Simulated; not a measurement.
# Timings for InH2SOCl: PBE, CCSD(T) and more

InH2SOCl has 6 atoms, and is taken here with a charge of +1 and with spin multiplicity 2. A run at the CCSD(T)/def2-TZVPP level (193 basis functions) took 20 s, on one NVIDIA H100 GPU and 2 threads of an AMD EPYC 7R13 (Zen 3). Every run below took under five minutes.

Neighbour distances include: In–Cl 2.30 Å, In–S 2.36 Å, In–O 1.97 Å, S–H 1.34 Å. Single points, run with an electronic-structure code. Settings: unrestricted; core potential.

| Method | Basis | Energy (hartree) | Correlation energy (hartree) | Wall time | Hardware | Notes |
| --- | --- | --- | --- | --- | --- | --- |
| PBE-D4 | def2-TZVPP (193 functions) | −1124.33118 | – | 67 s | 2 threads, AMD EPYC 7R13 (Zen 3) |  |
| r²SCAN-D4 | def2-TZVPP (193 functions) | −1124.73491 | – | 2.5 min | 2 threads, AMD EPYC 7R13 (Zen 3) |  |
| B3LYP-D4 | def2-TZVPP (193 functions) | −1124.85435 | – | 74 s | 2 threads, AMD EPYC 7R13 (Zen 3) |  |
| PBE0-D4 | def2-TZVPP (193 functions) | −1124.38072 | – | 85 s | 2 threads, AMD EPYC 7R13 (Zen 3) |  |
| ωB97M-V | def2-TZVPP (193 functions) | −1124.62335 | – | 60 s | 2 threads, AMD EPYC 7R13 (Zen 3) |  |
| B2PLYP | def2-TZVPP (193 functions) | −1124.22909 | – | 36 s | 2 threads, AMD EPYC 7R13 (Zen 3) | 15 frozen orbitals |
| MP2 | def2-QZVPP (339 functions) | −1123.21658 | −1.08849 | 20 s | 1 × NVIDIA H100 + 2 threads, AMD EPYC 7R13 (Zen 3) | 15 frozen orbitals |
| CCSD(T) | def2-TZVPP (193 functions) | −1123.01122 | −0.91308 | 20 s | 1 × NVIDIA H100 + 2 threads, AMD EPYC 7R13 (Zen 3) | 15 frozen orbitals |

No ratio to PBE-D4/def2-TZVPP is drawn for the higher levels, because of different hardware or settings or searches for a lower state. A busy host probably lengthened the runs of r²SCAN-D4/def2-TZVPP, PBE0-D4/def2-TZVPP and CCSD(T)/def2-TZVPP.

The CCSD(T)/def2-TZVPP run was launched with `dft run in.yaml --threads 2 --pin off --events-out ev --progress --plain --max-ram 32768MiB --backend cuda --devices 0, --max-vram 18GiB`.

Times are wall-clock times, each measured once on a host shared with other jobs, which makes it rough. Other jobs may have used the GPU too. The times of the program are those of a development build of December 2026. Unless noted, its times include a search for a lower state from other starts. The results hold for the settings shown, and need not be converged.
